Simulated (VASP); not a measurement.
# What PBEsol and r²SCAN cost for ZrB

The system is a crystal of composition ZrB. A relaxation of cell and atoms at the r²SCAN level (2 atoms, 7×7×7 k mesh) needed 1.8 min in VASP, with 1 MPI rank on an AMD EPYC (Zen 5). Every run below took under five minutes.

Starting cell: 2 atoms, space group F-43m, edges of 3.712 Å, angles of 60°, 18.09 Å³ per atom. Relaxations of cell and atoms, run with VASP 6.6.1. Settings: no spin polarisation.
- PBEsol (plane waves to 500 eV with PAW (B, Zr_sv); 15×15×15 mesh): 1.7 min with 1 MPI rank on an Intel Xeon Platinum 8259CL (Cascade Lake); relaxed volume 17.96 Å³/atom, no gap
- r²SCAN (plane waves to 550 eV with PAW (B, Zr_sv); 7×7×7 mesh): 1.8 min with 1 MPI rank on an AMD EPYC (Zen 5); relaxed volume 18.53 Å³/atom, no gap

No cost ratio is given, since the runs differ in hardware and settings. The time of r²SCAN includes a first relaxation with PBE, which took 15 s.

Each step of the r²SCAN run was launched with `mpirun -np 1 vasp_std > vasp.out`.

Times are wall-clock times, each measured once on a host shared with other jobs, which makes it rough. Results belong to these settings; their convergence is not shown here.
